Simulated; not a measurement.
GeAsH3 at 12 levels of theory: results, times and hardware

GeAsH3 has 5 atoms, and is taken here as neutral and with spin multiplicity 1. A run at the CCSDTQ/cc-pVDZ level (69 basis functions) finished in 26 s, on one NVIDIA H100 GPU and 2 threads of an AMD EPYC 7R13 (Zen 3). Every run below took under a minute.

Neighbour distances: Ge–As 2.25 Å, As–H 1.67 Å, Ge–H 1.55 to 1.85 Å. Single points, computed with an electronic-structure code.

Method    Basis                    Energy (hartree)  Correlation energy (hartree)  HOMO–LUMO gap (eV)  Dipole (D)  Wall time  Hardware                                            Notes
PBE       cc-pVDZ (69 functions)   −4313.89314       –                             0.87                –           2.2 s      1 thread, AMD EPYC 7R13 (Zen 3)
r²SCAN    cc-pVDZ (69 functions)   −4314.52402       –                             –                   2.08        6.0 s      1 thread, AMD EPYC 7R13 (Zen 3)                     also forces
HF        cc-pVDZ (69 functions)   −4311.17646       –                             –                   –           4.1 s      1 thread, AMD EPYC 7R13 (Zen 3)                     unrestricted
B3LYP     cc-pVDZ (69 functions)   −4314.63928       –                             –                   –           2.2 s      1 thread, AMD EPYC 7R13 (Zen 3)
BHLYP     cc-pVDZ (69 functions)   −4314.50771       –                             –                   –           2.1 s      1 thread, AMD EPYC 7R13 (Zen 3)
ωB97M-V   cc-pVDZ (69 functions)   −4314.29700       –                             6.65                2.14        8.0 s      1 thread, AMD EPYC 7R13 (Zen 3)                     also forces
B2PLYP    cc-pVDZ (69 functions)   −4313.70096       –                             –                   –           3.0 s      1 thread, AMD EPYC 7R13 (Zen 3)                     28 frozen orbitals
RPA@PBE   cc-pVDZ (69 functions)   −4311.51914       −0.38001                      –                   –           4.2 s      1 thread, AMD EPYC 7R13 (Zen 3)                     28 frozen orbitals
CCSD(T)   cc-pVDZ (69 functions)   −4311.41797       −0.24151                      –                   –           3.9 s      1 thread, AMD EPYC 7R13 (Zen 3)                     28 frozen orbitals; also forces
CCSD(T)   cc-pVTZ (128 functions)  −4311.62018       −0.29521                      –                   –           23 s       1 thread, AMD EPYC 7R13 (Zen 3)                     28 frozen orbitals; also forces
BCCD(T)   cc-pVDZ (69 functions)   −4311.41802       −0.24156                      –                   –           2.2 s      1 thread, AMD EPYC 7R13 (Zen 3)                     28 frozen orbitals
CCSDT(Q)  cc-pVDZ (69 functions)   −4311.41964       −0.24317                      –                   –           11 s       1 thread, AMD EPYC 7R13 (Zen 3)                     28 frozen orbitals
CCSDTQ    cc-pVDZ (69 functions)   −4311.41965       −0.24318                      –                   –           26 s       1 × NVIDIA H100 + 2 threads, AMD EPYC 7R13 (Zen 3)  28 frozen orbitals

With matching settings and hardware, RPA@PBE/cc-pVDZ took about 1.9 times as long as PBE/cc-pVDZ, BCCD(T)/cc-pVDZ about as long and CCSDT(Q)/cc-pVDZ about 4.8 times. No ratio to PBE/cc-pVDZ is drawn for some of the others, since the runs differ in hardware or settings. CCSDTQ/cc-pVDZ lies 1.68 millihartree below CCSD(T)/cc-pVDZ.

The CCSDTQ/cc-pVDZ run was launched with:
    dft run in.yaml --threads 2 --pin off --events-out ev --progress --plain --max-ram 16896MiB --backend cuda --devices 0, --max-vram 18GiB

Each time is the wall time of a single run on a host shared with other jobs, which makes it rough. Other jobs may have used the GPU too. The times of the program are those of a development build of December 2026. Unless noted, its times include a search for a lower state from other starts. The results hold for the settings shown, and need not be converged.
